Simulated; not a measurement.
# Timings for CH7OSiTe: HF and r²SCAN

CH7OSiTe (SMILES O[SiH2]C[TeH2+]) has 11 atoms, and is taken here with a charge of +1 and with spin multiplicity 1. A run at the r²SCAN-D4/def2-SVP level (107 basis functions) took 3.3 s, on 2 threads of an Intel Xeon at 2.5 GHz (Skylake/Cascade Lake). Every run below took under ten seconds.

Neighbour distances include: C–Te 2.14 Å, Si–O 1.67 Å, Si–C 1.94 Å, Te–H 1.62 to 1.65 Å. Single points, run with an electronic-structure code. Hardware for each run: 2 threads of an Intel Xeon at 2.5 GHz (Skylake/Cascade Lake).

| Method | Basis | Energy (hartree) | Wall time | Notes |
| --- | --- | --- | --- | --- |
| r²SCAN-D4 | def2-SVP (107 functions) | −674.62930 | 3.3 s | no search from other starts; core potential |
| HF | STO-3G (53 functions) | −6947.86664 | 1.2 s |  |

No ratio is drawn from the two times, since the runs differ in settings.

The r²SCAN-D4/def2-SVP run was launched with `dft run input.yaml --threads 2 --pin off --max-ram 4350MiB --events-out events.jsonl --progress --plain --runs-dir runs`.

Times are wall-clock times, each measured once on a host shared with other jobs, which makes it rough. The times of the program are those of a development build of December 2026. Unless noted, its times include a search for a lower state from other starts. The results hold for the settings shown, and need not be converged.
